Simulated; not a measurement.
# What PBE and r²SCAN cost for Ta14N16O

The system is a supercell of composition Ta14N16O. A run at the r²SCAN level (31 atoms, 3×3×3 k mesh) took 51 s, on 8 threads of an Intel Xeon at 2.5 GHz (Skylake/Cascade Lake). Every run below took under five minutes.

Cell: 31 atoms, edges of 7.648 Å, angles of 109.5°, 11.11 Å³ per atom. Single points with forces, run with an electronic-structure code. Settings: no spin polarisation. Each one ran with 8 threads of an Intel Xeon at 2.5 GHz (Skylake/Cascade Lake).
- PBE (plane waves to 420 eV with PAW (an earlier set); 4×4×4 mesh): 62 s; no gap, largest force 0.090 eV/Å
- PBEsol (plane waves to 420 eV with PAW (an earlier set); 3×3×3 mesh): 25 s; no gap, largest force 0.246 eV/Å
- r²SCAN (plane waves to 500 eV with PAW (an earlier set); 3×3×3 mesh): 51 s; no gap, largest force 0.528 eV/Å

No ratio to PBE is drawn for r²SCAN, since the runs differ in settings.

The r²SCAN run was launched with `dft run input.yaml --threads 8 --pin off --max-ram 19783MiB --backend cpu --events-out ev --progress --plain --runs-dir out`.

Each time is the wall time of a single run on a shared host, where other jobs can slow it. The program was a development build of December 2026, and later builds may differ in speed. The results hold for the settings shown, and need not be converged.
